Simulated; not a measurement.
# The cost of calculations on C4H2BrFSe

C4H2BrFSe (SMILES Fc1c[se]c(Br)c1) has 9 atoms, and is taken here as neutral and with spin multiplicity 1. A run at the CCSD(T)/def2-SVP level (144 basis functions) needed 2.1 min, on 2 threads of an Intel Xeon at 2.5 GHz (Skylake/Cascade Lake). Every run below took under five minutes.

Neighbour distances include: C–Br 1.86 Å, C–Se 1.86 Å, C–F 1.33 Å, C–C 1.36 to 1.43 Å. Single points, computed with an electronic-structure code. Each one ran with 2 threads of an Intel Xeon at 2.5 GHz (Skylake/Cascade Lake).

| Method | Basis | Energy (hartree) | Correlation energy (hartree) | Wall time | Notes |
| --- | --- | --- | --- | --- | --- |
| MP2 | def2-TZVPP (279 functions) | −5225.80847 | −1.42281 | 44 s | 23 frozen orbitals |
| CCSD(T) | def2-SVP (144 functions) | −5224.69615 | −1.22278 | 2.1 min | 23 frozen orbitals |

No ratio is drawn from the two times, since the runs differ in settings.

Another geometry was used too. Neighbour distances include: C–Br 1.88 Å, C–Se 1.85 to 1.87 Å, C–F 1.34 Å, C–C 1.36 to 1.42 Å. Single point, run with an electronic-structure code. Settings: def2-SVP (144 functions); no search from other starts. r²SCAN-D4 took 8.1 s on 2 threads of an Intel Xeon at 2.5 GHz (Skylake/Cascade Lake). Result: energy −5228.21272 hartree, HOMO–LUMO gap 4.16 eV.

The CCSD(T)/def2-SVP run was launched with `dft run input.yaml --threads 2 --pin off --max-ram 5220MiB --events-out events.jsonl --progress --plain --runs-dir runs`.

Times are wall-clock times, each measured once on a shared host, where other jobs can slow it. The program was a development build of December 2026, and later builds may differ in speed. Unless noted, its times include a search for a lower state from other starts. The results hold for the settings shown, and need not be converged.
